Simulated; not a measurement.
# How long does r²SCAN take for ZrPb?

The system is a crystal of composition ZrPb. A relaxation of cell and atoms at the r²SCAN level (2 atoms, 6×6×4 k mesh) took 38 s, on 1 thread of an Arm Neoverse N1.

Starting cell: 2 atoms, space group P4/mmm, edges of 3.452, 3.452 and 4.525 Å, angles of 90°, 26.96 Å³ per atom. Relaxations of cell and atoms, run with an electronic-structure code. Settings: a 6×6×4 k mesh; no spin polarisation.

| Method | Basis | Relaxed volume (Å³/atom) | Gap (eV) | Wall time | Hardware |
| --- | --- | --- | --- | --- | --- |
| PBE | PAW, 420 eV | 24.02 | none | 9.4 s | 1 thread, Arm Neoverse V1 |
| r²SCAN | PAW, 500 eV | 23.77 | none | 38 s | 1 thread, Arm Neoverse N1 |

No ratio is drawn from the two times, since the runs differ in hardware and settings.

The r²SCAN run was launched with `dft run input.yaml --threads 1 --pin off --max-ram 3072MiB --backend cpu --events-out ev --progress --plain --runs-dir out`.

Times are wall-clock times, each measured once on a shared host, where other jobs can slow it. The times of the program are those of a development build of December 2026. Results belong to these settings; their convergence is not shown here.
